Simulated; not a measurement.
# C3H12B2N2 at 3 levels of theory: results, times and hardware

C3H12B2N2 (SMILES BN(BN)C(C)C) has 19 atoms, and is taken here as neutral and with spin multiplicity 1. A run at the CCSD(T)/def2-SVP level (158 basis functions) finished in 54 s, on 4 threads of an Arm Neoverse V1.

Neighbour distances include: C–N 1.49 Å, C–C 1.53 Å, B–N 1.40 to 1.47 Å, N–H 1.02 Å. Single points, computed with an electronic-structure code. Each run used 4 threads of an Arm Neoverse V1.

| Method | Basis | Energy (hartree) | Correlation energy (hartree) | Wall time | Notes |
| --- | --- | --- | --- | --- | --- |
| MP2 | def2-TZVPP (385 functions) | −280.22692 | −1.15897 | 13 s | 7 frozen orbitals |
| CCSD(T) | def2-SVP (158 functions) | −279.82172 | −1.06012 | 54 s | 7 frozen orbitals |

No cost ratio is given, since the runs differ in settings.

Another geometry was used too. Neighbour distances include: C–N 1.47 Å, C–C 1.53 Å, B–N 1.39 to 1.45 Å, N–H 1.00 to 1.01 Å. Single point, computed with an electronic-structure code. Settings: def2-SVP (158 functions); no search from other starts. r²SCAN-D4 took 2.3 s on 4 threads of an Arm Neoverse V1. Result: energy −280.46573 hartree.

The CCSD(T)/def2-SVP run was launched with `dft run input.yaml --threads 4 --pin off --max-ram 7830MiB --events-out events.jsonl --progress --plain --runs-dir runs`.

Each time is the wall time of a single run on a shared host, where other jobs can slow it. The times of the program are those of a development build of December 2026. Unless noted, its times include a search for a lower state from other starts. Results belong to these settings; their convergence is not shown here.
